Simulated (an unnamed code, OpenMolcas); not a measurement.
# CH5AlO: results and run times by method

CH5AlO has 8 atoms, and is taken here with a charge of +1 and with spin multiplicity 2. A run at the CCSD(T)/aug-cc-pVDZ level (118 basis functions) took 2.6 min in the unnamed code, on 1 thread of an Arm Neoverse V2.

Neighbour distances include: Al–O 1.70 Å, Al–C 1.94 Å, Al–H 1.59 Å, O–H 0.96 Å. Single points, computed with the unnamed code. Settings: aug-cc-pVDZ (118 functions); unrestricted. Hardware for each run: 1 thread of an Arm Neoverse V2.

| Method | Energy (hartree) | Correlation energy (hartree) | Wall time | Notes |
| --- | --- | --- | --- | --- |
| PBE | −358.18213 | – | 19 s |  |
| SVWN5 | −356.46298 | – | 11 s |  |
| r²SCAN | −358.37012 | – | 38 s |  |
| HF | −357.27098 | – | 15 s |  |
| B3LYP | −358.48144 | – | 26 s |  |
| PBE0 | −358.20613 | – | 26 s |  |
| ωB97M-V | −358.37656 | – | 2.7 min |  |
| B2PLYP | −358.22355 | – | 37 s | 7 frozen orbitals |
| MP2 | −357.66744 | −0.39646 | 14 s | 7 frozen orbitals |
| CCSD(T) | −357.71851 | −0.44753 | 2.6 min | 7 frozen orbitals |

No ratio to PBE is drawn for the higher levels, because of different settings or searches for a lower state. MP2 gives 89 % of the correlation energy of CCSD(T).

The geometry is the same as above. Single points, run with OpenMolcas 26.06. Settings: aug-cc-pVDZ (118 functions); unrestricted. Each run used 1 thread of an Intel Xeon 6975P-C (Granite Rapids).

| Method | Energy (hartree) |
| --- | --- |
| PBE | −358.18213 |
| r²SCAN | −358.37013 |
| HF | −357.27098 |
| PBE0 | −358.20613 |

The CCSD(T) run was launched with `dft run molecule.yaml --threads 1 --pin off --max-ram 3480MiB --events-out events.jsonl --progress --plain --runs-dir runs`.

Each time is the wall time of a single run on a shared host, where other jobs can slow it. The times of the unnamed code are those of a development build of December 2026. Unless noted, its times include a search for a lower state from other starts. Results belong to these settings; their convergence is not shown here.
